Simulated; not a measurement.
# What PBE and B3LYP cost for C2H4AlBr

C2H4AlBr (SMILES Br[CH]1[CH2][AlH]1) has 8 atoms, and is taken here as neutral and with spin multiplicity 1. A geometry optimisation at the B3LYP/def2-SVP level (98 basis functions) finished in 29 s, on 2 threads of an Intel Xeon Platinum 8488C (Sapphire Rapids). Every run below took under a minute.

Neighbour distances at the start include: C–Br 1.88 Å, Al–C 1.94 to 1.99 Å, C–C 1.49 Å, Al–H 1.61 Å. Geometry optimisations, run with an electronic-structure code. Settings: def2-SVP (98 functions).

| Method | Energy (hartree) | Dipole (D) | Wall time | Hardware |
| --- | --- | --- | --- | --- |
| PBE-D4 | −2894.06545 | 0.68 | 22 s | 2 threads, Arm Neoverse V2 |
| B3LYP | −2894.73701 | 0.93 | 29 s | 2 threads, Intel Xeon Platinum 8488C (Sapphire Rapids) |

No ratio is drawn from the two times, since the runs differ in hardware and settings.

The B3LYP run was launched with `dft run input.yaml --threads 2 --pin off --max-ram 3072MiB --backend cpu --events-out ev --progress --plain --runs-dir out`.

Times are wall-clock times, each measured once on a host shared with other jobs, which makes it rough. The program was a development build of December 2026, and later builds may differ in speed. Unless noted, its times include a search for a lower state from other starts. The results hold for the settings shown, and need not be converged.
